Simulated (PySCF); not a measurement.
# What BLYP and PBE0 cost for NaSO2

NaSO2 has 4 atoms, and is taken here with a charge of +1 and with spin multiplicity 1. A run at the PBE0-D3(BJ)/aug-cc-pVTZ level (192 basis functions) took 7.8 s in PySCF, on 1 thread of an Arm Neoverse N1. Every run below took under a minute.

Neighbour distances: S–O 1.44 to 1.48 Å, Na–O 2.20 Å. Single points, computed with PySCF 2.14.0 (with in-house routines). Settings: density fitting. Each one ran with 1 thread of an Arm Neoverse N1.

| Method | Basis | Energy (hartree) | HOMO–LUMO gap (eV) | Wall time |
| --- | --- | --- | --- | --- |
| BLYP-D3(BJ) | def2-TZVP (131 functions) | −710.82673 | 3.68 | 6.9 s |
| BP86-D3(BJ) | def2-TZVP (131 functions) | −710.88273 | 3.67 | 6.9 s |
| TPSS-D3(BJ) | def2-TZVP (131 functions) | −710.88308 | 3.81 | 11 s |
| HF | def2-TZVP (131 functions) | −708.99856 | 13.91 | 1.5 s |
| CAM-B3LYP-D3(BJ) | def2-TZVP (131 functions) | −710.77539 | 8.85 | 4.4 s |
| HSE06 | def2-TZVP (131 functions) | −710.46572 | 5.37 | 8.3 s |
| PBE0-D3(BJ) | def2-TZVP (131 functions) | −710.42384 | 6.17 | 3.5 s |
| PBE0-D3(BJ) | aug-cc-pVTZ (192 functions) | −710.41671 | 6.09 | 7.8 s |

With matching settings and hardware, PBE0-D3(BJ)/def2-TZVP took about 0.51 times as long as BLYP-D3(BJ)/def2-TZVP. A ratio under one can come from fewer iterations or a quieter host. No ratio to BLYP-D3(BJ)/def2-TZVP is drawn for TPSS-D3(BJ)/def2-TZVP or PBE0-D3(BJ)/aug-cc-pVTZ, since the runs differ in settings.

Each time is the wall time of a single run on a host shared with other jobs, which makes it rough. The results hold for the settings shown, and need not be converged.
